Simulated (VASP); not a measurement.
# The cost of calculations on SmZn5

The system is a crystal of composition SmZn5. A run at the r²SCAN level (6 atoms, 5×5×5 k mesh) needed 46 min in VASP, with 1 MPI rank on an Intel Xeon.

Cell: 6 atoms, space group P6/mmm, edges of 5.357, 5.357 and 4.268 Å, angles of 90°, 90° and 120°, 17.68 Å³ per atom. Single points with forces, stress and populations, run with VASP 6.6.1. Settings: spin-polarised.
- PBE (plane waves to 520 eV with PAW (Sm, Zn); 6×6×7 mesh; also field gradients): 13 min with 1 MPI rank on an Intel Xeon Platinum 8488C (Sapphire Rapids); no gap, pressure 1.6 GPa, net moment 5.79 μB
- r²SCAN (plane waves to 800 eV with PAW (Sm, Zn); 5×5×5 mesh; also fields on a grid): 46 min with 1 MPI rank on an Intel Xeon; no gap, pressure −1.1 GPa, net moment 5.58 μB

No cost ratio is given, since the runs differ in hardware and settings. The time of r²SCAN includes a first step with PBE, which took 16 min.

Each step of the r²SCAN run was launched with `mpirun -np 1 vasp_std > vasp.out`.

Each time is the wall time of a single run on a host shared with other jobs, which makes it rough. Some runs may not have reached the lowest state. The results hold for the settings shown, and need not be converged.
